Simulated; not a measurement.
# How long does r²SCAN take for C2H3F3O?

C2H3F3O (SMILES OC(F)C(F)F) has 9 atoms, and is taken here as neutral and with spin multiplicity 1. A run at the r²SCAN-D4/def2-SVP level (99 basis functions) took 2.5 s, on 2 threads of an Intel Xeon at 2.5 GHz (Skylake/Cascade Lake).

Neighbour distances include: C–F 1.35 to 1.39 Å, C–O 1.35 Å, C–C 1.55 Å, O–H 0.97 Å. Single points, run with an electronic-structure code. Hardware for each run: 2 threads of an Intel Xeon at 2.5 GHz (Skylake/Cascade Lake).

| Method | Basis | Energy (hartree) | Wall time | Notes |
| --- | --- | --- | --- | --- |
| r²SCAN-D4 | def2-SVP (99 functions) | −452.20880 | 2.5 s | no search from other starts |
| HF | STO-3G (33 functions) | −444.48853 | 0.47 s |  |

No cost ratio is given, since the runs differ in settings.

The r²SCAN-D4/def2-SVP run was launched with `dft run input.yaml --threads 2 --pin off --max-ram 4350MiB --events-out events.jsonl --progress --plain --runs-dir runs`.

Each time is the wall time of a single run on a host shared with other jobs, which makes it rough. The times of the program are those of a development build of December 2026. Unless noted, its times include a search for a lower state from other starts. Results belong to these settings; their convergence is not shown here.
